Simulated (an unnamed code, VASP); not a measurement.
# What PBE and PBE0 cost for PtPb

The system is a crystal of composition PtPb. A run at the PBE0 level (2 atoms, 4×4×4 k mesh) finished in 14 min in VASP, with 1 MPI rank on an Intel Xeon Platinum 8175M (Skylake).

Cell: 2 atoms, space group F-43m, edges of 4.052 Å, angles of 60°, 23.52 Å³ per atom. Single point with fields on a grid, computed with VASP 6.6.1. Settings: plane waves to 520 eV with PAW (Pb_d, Pt); a 4×4×4 k mesh; no spin polarisation. PBE0 took 14 min with 1 MPI rank on an Intel Xeon Platinum 8175M (Skylake). Result: no gap, pressure 26.9 GPa.

The time of PBE0 includes a first step with PBE, which took 12 s.

The cell is the same as above. Single point with forces and stress, run with the unnamed code. Settings: all-electron LAPW; an 8×8×8 k mesh; no spin polarisation; PBE. Result: no gap, pressure 31.6 GPa.

Each step of the PBE0 run was launched with `mpirun -np 1 vasp_std > vasp.out`.

Each time is the wall time of a single run on a shared host, where other jobs can slow it. The 4×4×4 mesh is coarse, and a denser one would cost more. The results hold for the settings shown, and need not be converged.
